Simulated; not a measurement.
# Timings for AlSiH2Cl2: HF and r²SCAN

AlSiH2Cl2 (SMILES [Cl][AlH][SiH+]Cl) has 6 atoms, and is taken here with a charge of +1 and with spin multiplicity 1. A run at the r²SCAN-D4/def2-SVP level (82 basis functions) needed 1.6 s, on 2 threads of an Arm Neoverse V2.

Neighbour distances include: Si–Cl 1.97 Å, Al–Cl 1.99 Å, Al–Si 2.54 Å, Si–H 1.48 Å. Single points, computed with an electronic-structure code. Hardware for each run: 2 threads of an Arm Neoverse V2.

| Method | Basis | Energy (hartree) | HOMO–LUMO gap (eV) | Wall time | Notes |
| --- | --- | --- | --- | --- | --- |
| r²SCAN-D4 | def2-SVP (82 functions) | −1452.74038 | 2.64 | 1.6 s | no search from other starts |
| HF | STO-3G (38 functions) | −1434.86603 | – | 0.14 s |  |

No cost ratio is given, since the runs differ in settings.

The r²SCAN-D4/def2-SVP run was launched with `dft run input.yaml --threads 2 --pin off --max-ram 4350MiB --events-out events.jsonl --progress --plain --runs-dir runs`.

Times are wall-clock times, each measured once on a shared host, where other jobs can slow it. The times of the program are those of a development build of December 2026. Unless noted, its times include a search for a lower state from other starts. Results belong to these settings; their convergence is not shown here.
